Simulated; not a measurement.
# C2H2AlFO: results and run times by method

C2H2AlFO (SMILES [OH][Al]1[CH]=[C]1F) has 7 atoms, and is taken here as neutral and with spin multiplicity 1. A run at the CCSD(T)/def2-TZVPP level (194 basis functions) needed 60 s, on 2 threads of an Arm Neoverse V2. Every run below took under five minutes.

Neighbour distances include: Al–O 1.68 Å, Al–C 1.85 Å, C–F 1.33 Å, C–C 1.36 Å. Single points, computed with an electronic-structure code. Each run used 2 threads of an Arm Neoverse V2.

| Method | Basis | Energy (hartree) | Correlation energy (hartree) | HOMO–LUMO gap (eV) | Dipole (D) | Wall time | Notes |
| --- | --- | --- | --- | --- | --- | --- | --- |
| LDA | def2-TZVPP (194 functions) | −492.08584 | – | 4.05 | – | 1.1 s |  |
| BLYP-D4 | def2-TZVPP (194 functions) | −494.98064 | – | 4.08 | – | 1.8 s |  |
| B97M-V | def2-TZVPP (194 functions) | −494.89456 | – | 4.68 | – | 8.0 s |  |
| r²SCAN-D4 | def2-TZVPP (194 functions) | −494.86149 | – | 4.82 | 2.30 | 4.3 s | also forces |
| CAM-B3LYP-D4 | def2-TZVPP (194 functions) | −494.92821 | – | 8.54 | – | 2.8 s |  |
| HSE06-D4 | def2-TZVPP (194 functions) | −494.61022 | – | 5.49 | – | 2.5 s |  |
| PBE0-D4 | def2-TZVPP (194 functions) | −494.62771 | – | 6.26 | – | 2.4 s |  |
| PBE-QIDH | def2-TZVPP (194 functions) | −494.49809 | – | – | – | 4.5 s | 9 frozen orbitals |
| MP2 | def2-QZVPP (358 functions) | −494.16229 | −0.93165 | – | – | 13 s | 9 frozen orbitals |
| RPA@PBE | def2-TZVPP (194 functions) | −494.48845 | −1.33674 | – | – | 5.5 s | 9 frozen orbitals |
| CCSD(T) | def2-TZVPP (194 functions) | −494.12404 | −0.91167 | – | – | 60 s | 9 frozen orbitals |

With matching settings and hardware, PBE-QIDH/def2-TZVPP took about 4.2 times as long as LDA/def2-TZVPP, RPA@PBE/def2-TZVPP about 5.2 times and CCSD(T)/def2-TZVPP about 57 times. No ratio to LDA/def2-TZVPP is drawn for r²SCAN-D4/def2-TZVPP or MP2/def2-QZVPP, since the runs differ in settings.

The CCSD(T)/def2-TZVPP run was launched with `dft run in.yaml --threads 2 --pin off --events-out ev --progress --plain --max-ram 4352MiB`.

Each time is the wall time of a single run on a shared host, where other jobs can slow it. The times of the program are those of a development build of December 2026. Unless noted, its times include a search for a lower state from other starts. The results hold for the settings shown, and need not be converged.
